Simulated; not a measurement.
MgSi2H2Te at 4 levels of theory: results, times and hardware

MgSi2H2Te has 6 atoms, and is taken here as neutral and with spin multiplicity 1. A run at the CCSD(T)/def2-SVP level (90 basis functions) needed 12 s, on 1 thread of an Arm Neoverse V2.

Neighbour distances include: Si–Te 2.52 to 2.80 Å, Mg–Te 2.97 Å, Si–Si 2.38 Å, Mg–Si 2.58 Å. Single points, run with an electronic-structure code. Settings: core potential. Each one ran with 1 thread of an Arm Neoverse V2.

Method   Basis                       Energy (hartree)  Correlation energy (hartree)  HOMO–LUMO gap (eV)  Dipole (D)  Wall time  Notes
PBE0     def2-TZVPD (198 functions)  −1047.97386       –                             3.42                1.19        17 s       also forces
MP2      def2-TZVPP (194 functions)  −1046.53186       −0.88355                      –                   –           9.9 s      15 frozen orbitals
CCSD(T)  def2-SVP (90 functions)     −1045.75671       −0.39165                      –                   –           12 s       15 frozen orbitals

No ratio to PBE0/def2-TZVPD is drawn for MP2/def2-TZVPP or CCSD(T)/def2-SVP, since the runs differ in settings.

Another geometry was used too. Neighbour distances include: Si–Te 2.49 to 3.07 Å, Mg–Te 2.71 Å, Si–Si 2.30 Å, Mg–Si 2.51 Å. Single point, computed with an electronic-structure code. Settings: def2-SVP (90 functions); no search from other starts; core potential. r²SCAN-D4 took 4.2 s on 1 thread of an Arm Neoverse V2. Result: energy −1048.03331 hartree.

The CCSD(T)/def2-SVP run was launched with:
    dft run input.yaml --threads 1 --pin off --max-ram 2610MiB --events-out events.jsonl --progress --plain --runs-dir runs

Times are wall-clock times, each measured once on a host shared with other jobs, which makes it rough. The program was a development build of December 2026, and later builds may differ in speed. Unless noted, its times include a search for a lower state from other starts. The results hold for the settings shown, and need not be converged.
